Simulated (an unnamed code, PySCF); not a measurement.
# BSiH5 at 6 levels of theory: results, times and hardware

BSiH5 has 7 atoms, and is taken here with a charge of +1 and with spin multiplicity 2. A run at the CCSD(T)/ma-def2-TZVP level (106 basis functions) finished in 83 s in PySCF, on 1 thread of an Arm Neoverse V2.

Neighbour distances: B–Si 2.02 Å, Si–H 1.48 to 1.65 Å, B–H 1.19 to 1.38 Å. Single points, run with PySCF 2.14.0 (with in-house routines). Settings: unrestricted. Each run used 1 thread of an Arm Neoverse V2.

| Method | Basis | Energy (hartree) | Correlation energy (hartree) | Wall time | Notes |
| --- | --- | --- | --- | --- | --- |
| HF | ma-def2-TZVP (106 functions) | −316.16973 | – | 0.41 s | density fitting |
| PBE0-D3(BJ) | def2-TZVP (98 functions) | −316.79777 | – | 1.9 s | density fitting |
| MP2 | ma-def2-TZVP (106 functions) | −316.37056 | −0.20082 | 2.5 s | 6 frozen orbitals |
| CCSD(T) | ma-def2-TZVP (106 functions) | −316.42030 | −0.25056 | 83 s | 6 frozen orbitals |

No ratio to HF/ma-def2-TZVP is drawn for PBE0-D3(BJ)/def2-TZVP, MP2/ma-def2-TZVP or CCSD(T)/ma-def2-TZVP, since the runs differ in settings. MP2/ma-def2-TZVP gives 80 % of the correlation energy of CCSD(T)/ma-def2-TZVP.

Another geometry was used too. Neighbour distances: B–Si 2.02 Å, Si–H 1.48 to 1.64 Å, B–H 1.19 to 1.38 Å. Single points, computed with the unnamed code. Settings: def2-TZVPP (143 functions); unrestricted. Each run used 1 thread of an Arm Neoverse V2.

| Method | Energy (hartree) | Correlation energy (hartree) | Notes |
| --- | --- | --- | --- |
| PBE | −316.75678 | – |  |
| HF | −316.17101 | – |  |
| ωB97M-V | −316.90086 | – |  |
| MP2 | −316.38463 | −0.21361 | 6 frozen orbitals |

No ratio to PBE is drawn for ωB97M-V or MP2, because of searches for a lower state.

The MP2/def2-TZVPP run was launched with `dft run in.yaml --threads 1 --pin off --max-ram 3480MiB --events-out events.jsonl --progress --plain --runs-dir runs`.

Each time is the wall time of a single run on a shared host, where other jobs can slow it. Results belong to these settings; their convergence is not shown here.
